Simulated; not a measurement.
# What PBE and PBE0 cost for C3H9F3GaP

C3H9F3GaP has 17 atoms, and is taken here as neutral and with spin multiplicity 3, which need not be its ground state. A run at the PBE0-D4/def2-TZVP level (325 basis functions) needed 1.9 min, on 4 threads of an Intel Xeon at 2.5 GHz. Every run below took under five minutes.

Neighbour distances: Ga–C 1.99 to 2.00 Å, P–F 1.61 to 1.65 Å, C–H 1.11 Å. No bond of normal length joins C3H9Ga and PF3, which come within 2.53 Å. Single points, computed with an electronic-structure code. Settings: def2-TZVP (325 functions); unrestricted; no search from other starts. Each one ran with 4 threads of an Intel Xeon at 2.5 GHz.

| Method | Energy (hartree) | Wall time | Notes |
| --- | --- | --- | --- |
| PBE-D4 | −2684.70288 | 23 s | started from an earlier run |
| r²SCAN-D4 | −2685.35800 | 1.7 min | started from an earlier run |
| PBE0-D4 | −2684.76784 | 1.9 min |  |

No ratio to PBE-D4 is drawn for r²SCAN-D4 or PBE0-D4, because of different settings or a start from an earlier run.

The PBE0-D4 run was launched with `dft run in.yaml --threads 4 --pin off --events-out ev --progress --plain --max-ram 4787MiB`.

Each time is the wall time of a single run on a shared host, where other jobs can slow it. The program was a development build of December 2026, and later builds may differ in speed. Results belong to these settings; their convergence is not shown here.
